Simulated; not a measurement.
# The cost of calculations on AlBH3SO

AlBH3SO has 7 atoms, and is taken here with a charge of −1 and with spin multiplicity 1. A run at the CCSD(T)/def2-TZVPPD level (227 basis functions) needed 85 s, on 2 threads of an Arm Neoverse V2. Every run below took under five minutes.

Neighbour distances include: Al–S 2.28 Å, Al–O 1.64 Å, Al–B 2.13 Å, S–H 1.34 Å. Single points, run with an electronic-structure code. Settings: def2-TZVPPD (227 functions). Each one ran with 2 threads of an Arm Neoverse V2.

| Method | Energy (hartree) | Correlation energy (hartree) | HOMO–LUMO gap (eV) | Wall time | Notes |
| --- | --- | --- | --- | --- | --- |
| PBE-D4 | −742.21526 | – | – | 3.2 s |  |
| r²SCAN-D4 | −742.53165 | – | – | 5.5 s |  |
| B3LYP-D4 | −742.69975 | – | – | 3.6 s |  |
| PBE0-D4 | −742.26669 | – | 3.27 | 3.9 s |  |
| ωB97M-V | −742.56163 | – | – | 13 s |  |
| CCSD(T) | −741.53520 | −0.68104 | – | 85 s | 12 frozen orbitals |

At the same numerical settings on the same kind of machine, r²SCAN-D4 took about 1.7 times as long as PBE-D4, ωB97M-V about 3.9 times and CCSD(T) about 26 times.

The CCSD(T) run was launched with `dft run in.yaml --threads 2 --pin off --events-out ev --progress --plain --max-ram 4352MiB`.

Times are wall-clock times, each measured once on a host shared with other jobs, which makes it rough. The program was a development build of December 2026, and later builds may differ in speed. Unless noted, its times include a search for a lower state from other starts. The results hold for the settings shown, and need not be converged.
